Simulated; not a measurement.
The cost of calculations on B3N4

B3N4 has 7 atoms, and is taken here as neutral and with spin multiplicity 2. A run at the CCSD(T)/def2-SVP level (98 basis functions) took 13 s, on 4 threads of an AMD EPYC 7B13 (Zen 3), building on an earlier run.

Neighbour distances: N–N 1.39 Å, B–N 1.34 to 1.37 Å, B–B 1.93 to 2.02 Å. Single points, computed with an electronic-structure code. Settings: unrestricted. Hardware for each run: 4 threads of an AMD EPYC 7B13 (Zen 3).

Method     Basis                        Energy (hartree)  Correlation energy (hartree)  Wall time  Notes
PBE-D4     def2-TZVP (217 functions)    −293.29719        –                             2.5 s      no search from other starts; started from an earlier run
r²SCAN-D4  def2-TZVP (217 functions)    −293.48535        –                             4.4 s      no search from other starts; started from an earlier run
B3LYP-D4   def2-mTZVPP (153 functions)  −293.64855        –                             2.7 s
PBE0-D4    def2-TZVP (217 functions)    −293.29477        –                             3.6 s      no search from other starts; started from an earlier run
ωB97M-V    def2-TZVP (217 functions)    −293.56999        –                             8.0 s      no search from other starts; started from an earlier run
PBE-QIDH   def2-TZVP (217 functions)    −293.22747        –                             17 s       7 frozen orbitals; no search from other starts; started from an earlier run; also forces
MP2        def2-TZVP (217 functions)    −292.94509        −1.00981                      3.4 s      7 frozen orbitals; no search from other starts; started from an earlier run
RPA@PBE    def2-TZVP (217 functions)    −293.42982        −1.57476                      4.6 s      7 frozen orbitals; no search from other starts; started from an earlier run
CCSD(T)    def2-SVP (98 functions)      −292.49263        −0.89177                      13 s       7 frozen orbitals; no search from other starts; started from an earlier run

No ratio to PBE-D4/def2-TZVP is drawn for the higher levels, because of different settings or a start from an earlier run.

The CCSD(T)/def2-SVP run was launched with:
    dft run in.yaml --threads 4 --pin off --events-out ev --progress --plain --max-ram 4787MiB

Times are wall-clock times, each measured once on a host shared with other jobs, which makes it rough. The times of the program are those of a development build of December 2026. Unless noted, its times include a search for a lower state from other starts. Results belong to these settings; their convergence is not shown here.
